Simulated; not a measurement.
# How long does r²SCAN take for C3H4Li?

C3H4Li (SMILES [Li][C]1CC1) has 8 atoms, and is taken here as neutral and with spin multiplicity 2. A run at the r²SCAN-D4/def2-SVP level (71 basis functions) took 7.2 s, on 1 thread of an Intel Xeon at 2.5 GHz (Skylake/Cascade Lake). Every run below took under ten seconds.

Neighbour distances: C–C 1.49 to 1.50 Å, Li–C 1.84 Å, C–H 1.09 Å. Single points, computed with an electronic-structure code. Settings: unrestricted. Each run used 1 thread of an Intel Xeon at 2.5 GHz (Skylake/Cascade Lake).

| Method | Basis | Energy (hartree) | Wall time | Notes |
| --- | --- | --- | --- | --- |
| r²SCAN-D4 | def2-SVP (71 functions) | −123.95866 | 7.2 s | no search from other starts |
| HF | STO-3G (24 functions) | −121.75318 | 0.87 s |  |

No ratio is drawn from the two times, since the runs differ in settings.

The r²SCAN-D4/def2-SVP run was launched with `dft run input.yaml --threads 1 --pin off --max-ram 2610MiB --events-out events.jsonl --progress --plain --runs-dir runs`.

Times are wall-clock times, each measured once on a shared host, where other jobs can slow it. The program was a development build of December 2026, and later builds may differ in speed. Unless noted, its times include a search for a lower state from other starts. Results belong to these settings; their convergence is not shown here.
